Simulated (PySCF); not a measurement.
What HSE06 and ωB97X cost for CH5B2ClF

CH5B2ClF has 10 atoms, and is taken here with a charge of −1 and with spin multiplicity 1. A run at the ωB97X-D3(BJ)/ma-def2-TZVP level (211 basis functions) finished in 6.3 s in PySCF, on 1 thread of an Arm Neoverse V2.

Neighbour distances include: B–Cl 1.90 Å, B–F 1.41 Å, B–C 1.57 to 1.60 Å, B–B 1.93 Å. Single points, run with PySCF 2.14.0 (with in-house routines). Settings: density fitting. Each one ran with 1 thread of an Arm Neoverse V2.

Method        Basis                         Energy (hartree)  HOMO–LUMO gap (eV)  Wall time
HSE06         def2-SV(P) (84 functions)     −650.37910        8.10                3.9 s
ωB97X-D3(BJ)  ma-def2-TZVP (211 functions)  −651.19022        8.39                6.3 s

No ratio is drawn from the two times, since the runs differ in settings.

Times are wall-clock times, each measured once on a host shared with other jobs, which makes it rough. The results hold for the settings shown, and need not be converged.
